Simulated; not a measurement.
# SnGeH6O: results and run times by method

SnGeH6O (SMILES [GeH3][O][SnH3]) has 9 atoms, and is taken here as neutral and with spin multiplicity 1. A run at the CCSD(T)/def2-TZVP level (165 basis functions) finished in 25 s, on 2 threads of an Intel Xeon 6975P-C (Granite Rapids). Every run below took under a minute.

Neighbour distances: Sn–O 2.00 Å, Ge–O 1.78 Å, Sn–H 1.71 to 1.72 Å, Ge–H 1.54 to 1.55 Å. Single points, run with an electronic-structure code. Settings: core potential. Hardware for each run: 2 threads of an Intel Xeon 6975P-C (Granite Rapids).
- PBE0 (def2-TZVPD, 204 functions; also forces): 4.2 s; energy −2369.82099 hartree, HOMO–LUMO gap 7.10 eV, dipole 1.31 D
- CCSD(T) (def2-TZVP, 165 functions; 14 frozen orbitals): 25 s; energy −2367.97849 hartree, correlation energy −0.86661 hartree

No ratio is drawn from the two times, since the runs differ in settings.

Another geometry was used too. Neighbour distances: Sn–O 1.94 Å, Ge–O 1.72 Å, Sn–H 1.65 to 1.67 Å, Ge–H 1.49 to 1.50 Å. Single point, run with an electronic-structure code. Settings: def2-SVP (102 functions); no search from other starts; core potential. r²SCAN-D4 took 0.98 s on 2 threads of an Intel Xeon 6975P-C (Granite Rapids). Result: energy −2369.82163 hartree, HOMO–LUMO gap 5.80 eV.

The CCSD(T)/def2-TZVP run was launched with `dft run input.yaml --threads 2 --pin off --max-ram 4350MiB --events-out events.jsonl --progress --plain --runs-dir runs`.

Each time is the wall time of a single run on a host shared with other jobs, which makes it rough. The times of the program are those of a development build of December 2026. Unless noted, its times include a search for a lower state from other starts. The results hold for the settings shown, and need not be converged.
